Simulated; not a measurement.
# The cost of calculations on K6NaMg8F24

The system is a supercell of composition K6NaMg8F24 with a charge of +1 per cell. A run at the r²SCAN level (39 atoms, 1×1×1 shifted k mesh) took 46 s, on 7 threads of an Arm Neoverse V2. Every run below took under a minute.

Starting cell: 39 atoms, edges of 7.983 Å, angles of 90°, 13.04 Å³ per atom. Relaxation of the atoms, computed with an electronic-structure code. Further output: populations. Settings: plane waves to 420 eV with PAW; a 1×1×1 shifted k mesh; no spin polarisation; symmetry off. PBEsol took 38 s on 7 threads of an Arm Neoverse V2. Result: gap 0.01 eV.

Cell: 39 atoms, edges of 7.983 Å, angles of 90°, 13.04 Å³ per atom. Its atoms' positions may differ from those above. Single point with forces, populations and analysis of states, run with an electronic-structure code. Settings: plane waves to 500 eV with PAW; a 1×1×1 shifted k mesh; no spin polarisation; symmetry off. r²SCAN took 46 s on 7 threads of an Arm Neoverse V2. Result: gap 0.01 eV, largest force 0.023 eV/Å.

The r²SCAN run was launched with `dft run in.yaml --threads 7 --pin off --max-ram 13300MiB --runs-dir r --events-out ev --progress --plain`.

Times are wall-clock times, each measured once on a shared host, where other jobs can slow it. The times of the program are those of a development build of December 2026. Gaps lie between the cell's highest filled and lowest empty level on the k mesh. The 1×1×1 mesh is coarse, and a denser one would cost more. The results hold for the settings shown, and need not be converged.
